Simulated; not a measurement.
# CH7BO2Si at 11 levels of theory: results, times and hardware

CH7BO2Si (SMILES BCO[SiH2]O) has 12 atoms, and is taken here as neutral and with spin multiplicity 1. A run at the CCSD(T)/def2-TZVPP level (264 basis functions) took 3.1 min, on 4 threads of an Arm Neoverse V1. Every run below took under five minutes.

Neighbour distances include: Si–O 1.63 to 1.64 Å, C–O 1.41 Å, B–C 1.55 Å, Si–H 1.47 to 1.49 Å. Single points, run with an electronic-structure code. Each run used 4 threads of an Arm Neoverse V1.

| Method | Basis | Energy (hartree) | Correlation energy (hartree) | HOMO–LUMO gap (eV) | Dipole (D) | Wall time | Notes |
| --- | --- | --- | --- | --- | --- | --- | --- |
| LDA | def2-TZVPP (264 functions) | −504.32775 | – | 4.24 | – | 1.3 s |  |
| revPBE-D4 | def2-TZVPP (264 functions) | −507.14432 | – | 4.44 | – | 2.1 s |  |
| B97M-V | def2-TZVPP (264 functions) | −507.15026 | – | 5.14 | – | 10 s |  |
| r²SCAN-D4 | def2-TZVPP (264 functions) | −507.11621 | – | 5.13 | 2.34 | 5.0 s | also forces |
| BHLYP-D4 | def2-TZVPP (264 functions) | −507.16457 | – | 9.43 | – | 3.2 s |  |
| HSE06-D4 | def2-TZVPP (264 functions) | −506.87309 | – | 6.14 | – | 3.3 s |  |
| PBE0-D4 | def2-TZVPP (264 functions) | −506.89160 | – | 6.94 | – | 2.9 s |  |
| PBE-QIDH | def2-TZVPP (264 functions) | −506.77516 | – | – | – | 6.0 s | 9 frozen orbitals |
| MP2 | def2-QZVPP (508 functions) | −506.41177 | −0.93523 | – | – | 24 s | 9 frozen orbitals |
| RPA@PBE | def2-TZVPP (264 functions) | −506.83725 | −1.44245 | – | – | 6.0 s | 9 frozen orbitals |
| CCSD(T) | def2-TZVPP (264 functions) | −506.40086 | −0.94462 | – | – | 3.1 min | 9 frozen orbitals |

With matching settings and hardware, PBE-QIDH/def2-TZVPP took about 4.6 times as long as LDA/def2-TZVPP, RPA@PBE/def2-TZVPP about 4.6 times and CCSD(T)/def2-TZVPP about 140 times. No ratio to LDA/def2-TZVPP is drawn for r²SCAN-D4/def2-TZVPP or MP2/def2-QZVPP, since the runs differ in settings.

The CCSD(T)/def2-TZVPP run was launched with `dft run in.yaml --threads 4 --pin off --events-out ev --progress --plain --max-ram 10444MiB`.

Each time is the wall time of a single run on a shared host, where other jobs can slow it. The program was a development build of December 2026, and later builds may differ in speed. Unless noted, its times include a search for a lower state from other starts. The results hold for the settings shown, and need not be converged.
